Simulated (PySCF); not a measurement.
# What PBE and PBE0 cost for C5H6F2

C5H6F2 (SMILES C=C=CCC(F)F) has 13 atoms, and is taken here as neutral and with spin multiplicity 1. An NMR calculation at the PBE0/pcSseg-1 level (149 basis functions) took 15 s in PySCF, on 1 thread of an Arm Neoverse V2. Every run below took under a minute.

Neighbour distances: C–F 1.35 Å, C–C 1.31 to 1.51 Å, C–H 1.10 Å. NMR calculations, computed with PySCF 2.14.0 (with in-house routines). Settings: pcSseg-1 (149 functions); density fitting. Hardware for each run: 1 thread of an Arm Neoverse V2.
- OPBE: 17 s; mean C shielding 80.1 ppm, mean H shielding 26.85 ppm, HOMO–LUMO gap 5.53 eV
- PBE: 18 s; mean C shielding 70.7 ppm, mean H shielding 26.85 ppm, HOMO–LUMO gap 5.46 eV
- CAM-B3LYP: 17 s; mean C shielding 71.2 ppm, mean H shielding 27.05 ppm, HOMO–LUMO gap 10.12 eV
- PBE0: 15 s; mean C shielding 75.0 ppm, mean H shielding 26.93 ppm, HOMO–LUMO gap 7.64 eV

At the same numerical settings on the same kind of machine, PBE0 took about 0.80 times as long as PBE. A ratio under one can come from fewer iterations or a quieter host.

Times are wall-clock times, each measured once on a shared host, where other jobs can slow it. Results belong to these settings; their convergence is not shown here.
